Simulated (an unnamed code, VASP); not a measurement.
# What r²SCAN cost for Bi2SO2

The system is a crystal of composition Bi2SO2. A relaxation of cell and atoms at the r²SCAN+rVV10 level (10 atoms, 6×6×6 k mesh) needed 5.4 min in the unnamed code, on 4 threads of an Intel Xeon 6975P-C (Granite Rapids).

Starting cell: 10 atoms, space group Ibam, edges of 6.998 Å, angles of 115.6°, 83° and 133.6°, 21.54 Å³ per atom. Relaxation of cell and atoms, run with the unnamed code. Settings: plane waves to 500 eV with PAW; a 6×6×6 k mesh; no spin polarisation. r²SCAN+rVV10 took 5.4 min on 4 threads of an Intel Xeon 6975P-C (Granite Rapids). Result: relaxed volume 20.99 Å³/atom, no gap.

The cell is the same as at the start above. Single point with forces and stress, computed with VASP 6.6.1. Settings: plane waves to 600 eV with PAW (Bi_d, O, S); a 6×6×6 k mesh; no spin polarisation; PBEsol. Result: no gap, pressure 0.0 GPa, largest force 0.022 eV/Å.

The r²SCAN+rVV10 run was launched with `dft run input.yaml --threads 4 --pin off --max-ram 4608MiB --backend cpu --events-out ev --progress --plain --runs-dir out`.

Each time is the wall time of a single run on a shared host, where other jobs can slow it. The unnamed code was a development build of December 2026, and later builds may differ in speed. Results belong to these settings; their convergence is not shown here.
